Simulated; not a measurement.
# The cost of calculations on CH7N2NbO2

CH7N2NbO2 has 13 atoms, and is taken here as neutral and with spin multiplicity 3, which need not be its ground state. A run at the CCSD(T)/def2-TZVPP level (309 basis functions) took 4.8 min, on one NVIDIA H100 GPU and 1 thread of an AMD EPYC 7R13 (Zen 3). Every run below took under five minutes.

Neighbour distances include: Nb–O 1.89 to 1.91 Å, Nb–N 1.75 to 1.98 Å, C–O 1.39 Å, O–H 0.96 Å. The geometry need not be a minimum. Single points, computed with an electronic-structure code. Settings: unrestricted; core potential. Hardware for each run: one NVIDIA H100 GPU and 1 thread of an AMD EPYC 7R13 (Zen 3).

| Method | Basis | Energy (hartree) | Correlation energy (hartree) | Wall time | Notes |
| --- | --- | --- | --- | --- | --- |
| PBE | def2-TZVP (237 functions) | −359.05767 | – | 16 s |  |
| r²SCAN | def2-TZVP (237 functions) | −359.24796 | – | 23 s |  |
| B3LYP | def2-TZVP (237 functions) | −359.39797 | – | 15 s |  |
| PBE0 | def2-TZVP (237 functions) | −359.02037 | – | 15 s |  |
| ωB97M-V | def2-TZVP (237 functions) | −359.16329 | – | 27 s |  |
| B2PLYP | def2-TZVP (237 functions) | −358.96937 | – | 20 s | 9 frozen orbitals |
| MP2 | def2-QZVPP (576 functions) | −358.40930 | −1.29328 | 44 s | 9 frozen orbitals |
| CCSD(T) | def2-TZVPP (309 functions) | −358.38408 | −1.28699 | 4.8 min | 9 frozen orbitals |

No ratio to PBE/def2-TZVP is drawn for the higher levels, because of different settings or searches for a lower state.

The CCSD(T)/def2-TZVPP run was launched with `dft run in.yaml --threads 1 --pin off --events-out ev --progress --plain --max-ram 16896MiB --backend cuda --devices 0, --max-vram 18GiB`.

Times are wall-clock times, each measured once on a host shared with other jobs, which makes it rough. Other jobs may have used the GPU too. The program was a development build of December 2026, and later builds may differ in speed. Unless noted, its times include a search for a lower state from other starts. The results hold for the settings shown, and need not be converged.
